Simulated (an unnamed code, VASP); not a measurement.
# Timings for Zn8Al16BO32: HSE06

The system is a supercell of composition Zn8Al16BO32. A run at the HSE06 level (57 atoms, 1×1×1 shifted k mesh) needed 33 s in the unnamed code, on one NVIDIA GB300 GPU and 8 threads of an Arm Neoverse V2.

Cell: 57 atoms, edges of 8.091 Å, angles of 90°, 9.29 Å³ per atom. Single point with forces, populations and analysis of states, computed with the unnamed code. Settings: plane waves to 420 eV with PAW; a 1×1×1 shifted k mesh; spin-polarised; symmetry off; total moment held. HSE06 took 33 s on one NVIDIA GB300 GPU and 8 threads of an Arm Neoverse V2. Result: gap 2.16 eV, largest force 1.119 eV/Å, net moment 1.00 μB.

The forces show that the atoms are well away from equilibrium.

Cell: 57 atoms, edges of 8.091 Å, angles of 90°, 9.29 Å³ per atom. Its atoms' positions may differ from those above. Single point with forces, stress, populations and fields on a grid, computed with VASP 6.6.1. Settings: plane waves to 520 eV with PAW (Al, B, O, Zn); a 1×1×1 shifted k mesh; spin-polarised; symmetry off. PBEsol result: gap 0.69 eV, pressure 6.4 GPa, largest force 0.173 eV/Å, net moment 1.00 μB.

The HSE06 run was launched with `dft run in.yaml --threads 8 --pin off --max-ram 118750MiB --runs-dir r --events-out ev --progress --plain --backend cuda --devices 0,`.

Each time is the wall time of a single run on a shared host, where other jobs can slow it. Other jobs may have used the GPU too. The times of the unnamed code are those of a development build of December 2026. With spin, its times can include a search for a lower state. Gaps lie between the cell's highest filled and lowest empty level on the k mesh. The 1×1×1 mesh is coarse, and a denser one would cost more. Results belong to these settings; their convergence is not shown here.
